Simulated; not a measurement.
# What HF and r²SCAN cost for C2H6AlLiO

C2H6AlLiO has 11 atoms, and is taken here as neutral and with spin multiplicity 1. A run at the r²SCAN-D4/def2-SVP level (99 basis functions) took 2.0 s, on 2 threads of an Arm Neoverse V1. Every run below took under ten seconds.

Neighbour distances include: Al–O 1.64 Å, Al–C 2.00 Å, C–C 1.33 Å, Li–O 1.61 Å. No bond of normal length joins C2H4AlLiO, H and H, which come within 0.81 Å. Single points, run with an electronic-structure code. Each one ran with 2 threads of an Arm Neoverse V1.

| Method | Basis | Energy (hartree) | Wall time | Notes |
| --- | --- | --- | --- | --- |
| r²SCAN-D4 | def2-SVP (99 functions) | −404.69927 | 2.0 s | no search from other starts |
| HF | STO-3G (35 functions) | −398.47896 | 0.22 s |  |

No ratio is drawn from the two times, since the runs differ in settings.

The r²SCAN-D4/def2-SVP run was launched with `dft run input.yaml --threads 2 --pin off --max-ram 4350MiB --events-out events.jsonl --progress --plain --runs-dir runs`.

Times are wall-clock times, each measured once on a shared host, where other jobs can slow it. The times of the program are those of a development build of December 2026. Unless noted, its times include a search for a lower state from other starts. The results hold for the settings shown, and need not be converged.
